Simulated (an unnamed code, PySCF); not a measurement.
# The cost of calculations on C2H6Mg

C2H6Mg (SMILES C[CH2][MgH]) has 9 atoms, and is taken here as neutral and with spin multiplicity 1. A run at the CCSD(T)/def2-QZVPP level (357 basis functions) took 7.0 s in the unnamed code, on one NVIDIA H100 GPU and 2 threads of an AMD EPYC 7R13 (Zen 3).

Neighbour distances: Mg–C 2.10 Å, C–C 1.53 Å, Mg–H 1.71 Å, C–H 1.09 to 1.10 Å. Single points, computed with the unnamed code.

| Method | Basis | Energy (hartree) | Correlation energy (hartree) | HOMO–LUMO gap (eV) | Dipole (D) | Wall time | Hardware | Notes |
| --- | --- | --- | --- | --- | --- | --- | --- | --- |
| LDA | def2-TZVPP (178 functions) | −278.16248 | – | 4.16 | – | 1.0 s | 2 threads, AMD EPYC 7R13 (Zen 3) |  |
| BLYP-D4 | def2-TZVPP (178 functions) | −279.85841 | – | 4.15 | – | 1.5 s | 2 threads, AMD EPYC 7R13 (Zen 3) |  |
| B97M-V | def2-TZVPP (178 functions) | −279.85729 | – | 4.52 | – | 5.5 s | 2 threads, AMD EPYC 7R13 (Zen 3) |  |
| r²SCAN-D4 | def2-TZVPP (178 functions) | −279.81194 | – | 4.87 | 0.56 | 3.0 s | 2 threads, AMD EPYC 7R13 (Zen 3) | also forces |
| HSE06-D4 | def2-TZVPP (178 functions) | −279.67595 | – | 5.28 | – | 1.9 s | 2 threads, AMD EPYC 7R13 (Zen 3) |  |
| PBE0-D4 | def2-TZVPP (178 functions) | −279.68729 | – | 6.03 | – | 2.1 s | 2 threads, AMD EPYC 7R13 (Zen 3) |  |
| ωB97X-V | def2-TZVPP (178 functions) | −279.83487 | – | 9.93 | – | 4.5 s | 2 threads, AMD EPYC 7R13 (Zen 3) |  |
| PBE-QIDH | def2-TZVPP (178 functions) | −279.63849 | – | – | – | 2.6 s | 2 threads, AMD EPYC 7R13 (Zen 3) | 3 frozen orbitals |
| RPA@PBE | def2-TZVPP (178 functions) | −279.76055 | −0.96012 | – | – | 3.0 s | 2 threads, AMD EPYC 7R13 (Zen 3) | 3 frozen orbitals |
| CCSD(T) | def2-TZVPP (178 functions) | −279.45392 | −0.62718 | – | – | 1.7 s | 1 × NVIDIA H100 + 2 threads, AMD EPYC 7R13 (Zen 3) | 3 frozen orbitals |
| CCSD(T) | def2-QZVPP (357 functions) | −279.52879 | −0.68953 | – | – | 7.0 s | 1 × NVIDIA H100 + 2 threads, AMD EPYC 7R13 (Zen 3) | 3 frozen orbitals |

With matching settings and hardware, HSE06-D4/def2-TZVPP took about 0.35 times as long as B97M-V/def2-TZVPP, PBE-QIDH/def2-TZVPP about 0.46 times and RPA@PBE/def2-TZVPP about 0.55 times. A ratio under one can come from fewer iterations or a quieter host. No ratio to B97M-V/def2-TZVPP is drawn for PBE0-D4/def2-TZVPP, CCSD(T)/def2-TZVPP or CCSD(T)/def2-QZVPP, because of different hardware or settings or possibly different loads on the hosts.

Neighbour distances: Mg–C 2.10 Å, C–C 1.53 Å, Mg–H 1.71 Å, C–H 1.09 to 1.10 Å. Single points, run with PySCF 2.14.0. Settings: def2-TZVPP (178 functions); density fitting. Each one ran with 2 threads of an Intel Xeon Platinum 8259CL (Cascade Lake).

| Method | Energy (hartree) | Correlation energy (hartree) | HOMO–LUMO gap (eV) | Dipole (D) | Notes |
| --- | --- | --- | --- | --- | --- |
| PBE-D4 | −279.65229 | – | 4.21 | 0.60 |  |
| r²SCAN-D4 | −279.81199 | – | 4.87 | 0.55 |  |
| PBE0-D4 | −279.68736 | – | 6.02 | 0.55 |  |
| B2PLYP | −279.74639 | – | – | – | 3 frozen orbitals |
| MP2 | −279.39650 | −0.56977 | – | – | 3 frozen orbitals |
| CCSD(T) | −279.45428 | −0.62755 | – | – | 3 frozen orbitals |

MP2 gives 91 % of the correlation energy of CCSD(T).

The CCSD(T)/def2-QZVPP run was launched with `dft run in.yaml --threads 2 --pin off --events-out ev --progress --plain --max-ram 22528MiB --backend cuda --devices 0, --max-vram 18GiB`.

Times are wall-clock times, each measured once on a host shared with other jobs, which makes it rough. Other jobs may have used the GPU too. The unnamed code was a development build of December 2026, and later builds may differ in speed. Unless noted, its times include a search for a lower state from other starts. Results belong to these settings; their convergence is not shown here.
